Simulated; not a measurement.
# How long does r²SCAN take for C2H5AlFLi?

C2H5AlFLi has 10 atoms, and is taken here as neutral and with spin multiplicity 1. A run at the r²SCAN-D4/def2-SVP level (94 basis functions) needed 1.6 s, on 2 threads of an Arm Neoverse V2. Every run below took under ten seconds.

Neighbour distances include: Al–F 1.66 Å, Al–C 2.44 Å, Li–Al 2.81 Å, C–C 1.20 Å. Single points, run with an electronic-structure code. Hardware for each run: 2 threads of an Arm Neoverse V2.
- r²SCAN-D4 (def2-SVP, 94 functions; no search from other starts): 1.6 s; energy −428.59942 hartree
- HF (STO-3G, 34 functions): 0.12 s; energy −422.06031 hartree

No cost ratio is given, since the runs differ in settings.

The r²SCAN-D4/def2-SVP run was launched with `dft run input.yaml --threads 2 --pin off --max-ram 4350MiB --events-out events.jsonl --progress --plain --runs-dir runs`.

Times are wall-clock times, each measured once on a host shared with other jobs, which makes it rough. The program was a development build of December 2026, and later builds may differ in speed. Unless noted, its times include a search for a lower state from other starts. The results hold for the settings shown, and need not be converged.
